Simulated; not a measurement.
# The cost of calculations on C2H7InO2

C2H7InO2 has 12 atoms, and is taken here as neutral and with spin multiplicity 1. A run at the r²SCAN-D4/def2-SVP level (117 basis functions) took 2.5 s, on 2 threads of an Arm Neoverse V1. Every run below took under ten seconds.

Neighbour distances include: In–O 2.47 Å, In–C 2.38 Å, C–O 1.42 to 1.49 Å, O–H 0.96 Å. No bond of normal length joins CH4O and CH3InO, which come within 2.61 Å. Single points, computed with an electronic-structure code. Each run used 2 threads of an Arm Neoverse V1.

| Method | Basis | Energy (hartree) | HOMO–LUMO gap (eV) | Wall time | Notes |
| --- | --- | --- | --- | --- | --- |
| r²SCAN-D4 | def2-SVP (117 functions) | −420.72444 | 3.35 | 2.5 s | no search from other starts; core potential |
| HF | STO-3G (54 functions) | −5909.34372 | – | 0.56 s |  |

No cost ratio is given, since the runs differ in settings.

The r²SCAN-D4/def2-SVP run was launched with `dft run input.yaml --threads 2 --pin off --max-ram 5220MiB --events-out events.jsonl --progress --plain --runs-dir runs`.

Times are wall-clock times, each measured once on a shared host, where other jobs can slow it. The times of the program are those of a development build of December 2026. Unless noted, its times include a search for a lower state from other starts. Results belong to these settings; their convergence is not shown here.
